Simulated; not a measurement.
# How long does CCSD(T) take for C2H7BFN?

C2H7BFN (SMILES CC(N)BF) has 12 atoms, and is taken here as neutral and with spin multiplicity 1. A run at the CCSD(T)/def2-TZVPP level (253 basis functions) took 2.6 min, on 4 threads of an Arm Neoverse V1. Every run below took under five minutes.

Neighbour distances include: B–F 1.33 Å, C–N 1.45 Å, C–C 1.53 Å, B–C 1.56 Å. Single points, run with an electronic-structure code. Hardware for each run: 4 threads of an Arm Neoverse V1.

| Method | Basis | Energy (hartree) | Correlation energy (hartree) | HOMO–LUMO gap (eV) | Dipole (D) | Wall time | Notes |
| --- | --- | --- | --- | --- | --- | --- | --- |
| PBE-D4 | def2-TZVPP (253 functions) | −259.70814 | – | 3.86 | 1.64 | 2.3 s | also forces |
| r²SCAN-D4 | def2-TZVPP (253 functions) | −259.88211 | – | 4.57 | 1.68 | 4.3 s | also forces |
| B3LYP-D4 | def2-TZVPP (253 functions) | −260.04645 | – | 5.85 | 1.70 | 3.9 s | also forces |
| PBE0-D4 | def2-TZVPP (253 functions) | −259.73336 | – | 6.35 | – | 2.5 s |  |
| ωB97X-V | def2-TZVPP (253 functions) | −259.94395 | – | 11.04 | – | 7.0 s |  |
| B2PLYP | def2-TZVPP (253 functions) | −259.82341 | – | – | – | 4.8 s | 5 frozen orbitals |
| MP2 | def2-QZVPP (495 functions) | −259.53072 | −0.97921 | – | – | 23 s | 5 frozen orbitals |
| CCSD(T) | def2-TZVPP (253 functions) | −259.52282 | −0.98359 | – | – | 2.6 min | 5 frozen orbitals |

On like hardware and at like settings, r²SCAN-D4/def2-TZVPP took about 1.9 times as long as PBE-D4/def2-TZVPP, and B3LYP-D4/def2-TZVPP about 1.7 times. No ratio to PBE-D4/def2-TZVPP is drawn for the other higher levels, since the runs differ in settings.

The CCSD(T)/def2-TZVPP run was launched with `dft run in.yaml --threads 4 --pin off --events-out ev --progress --plain --max-ram 10444MiB`.

Each time is the wall time of a single run on a host shared with other jobs, which makes it rough. The times of the program are those of a development build of December 2026. Unless noted, its times include a search for a lower state from other starts. The results hold for the settings shown, and need not be converged.
